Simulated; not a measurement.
# C6H3O5STc at 7 levels of theory: results, times and hardware

C6H3O5STc has 16 atoms, and is taken here as neutral and with spin multiplicity 3, which need not be its ground state. A run at the MP2/def2-SVP level (218 basis functions) finished in 12 s, on 6 threads of an Intel Xeon at 2.7 GHz, building on an earlier run.

Neighbour distances include: Tc–S 2.85 Å, Tc–C 1.90 to 2.00 Å, C–S 1.79 Å, C–O 1.15 to 1.16 Å. Single points, run with an electronic-structure code. Settings: unrestricted; no search from other starts. Hardware for each run: 6 threads of an Intel Xeon at 2.7 GHz.

| Method | Basis | Energy (hartree) | Correlation energy (hartree) | Wall time | Notes |
| --- | --- | --- | --- | --- | --- |
| PBE-D4 | def2-TZVP (436 functions) | −1085.18666 | – | 14 s | core potential; started from an earlier run |
| r²SCAN-D4 | def2-TZVP (436 functions) | −1085.66463 | – | 27 s | core potential; started from an earlier run |
| HF | STO-3G (94 functions) | −5151.63150 | – | 12 s |  |
| B3LYP-D4 | def2-TZVP (436 functions) | −1086.01013 | – | 30 s | core potential; started from an earlier run |
| BHLYP-D4 | def2-TZVP (436 functions) | −1085.46780 | – | 33 s | core potential; started from an earlier run |
| PBE0-D4 | def2-TZVP (436 functions) | −1085.12186 | – | 38 s | core potential; started from an earlier run |
| MP2 | def2-SVP (218 functions) | −1082.56436 | −2.27444 | 12 s | 16 frozen orbitals; core potential; started from an earlier run |

No ratio to PBE-D4/def2-TZVP is drawn for the higher levels, because of different settings or a start from an earlier run.

The MP2/def2-SVP run was launched with `dft run in.yaml --threads 6 --pin off --events-out ev --progress --plain --max-ram 7833MiB`.

Each time is the wall time of a single run on a shared host, where other jobs can slow it. The program was a development build of December 2026, and later builds may differ in speed. The results hold for the settings shown, and need not be converged.
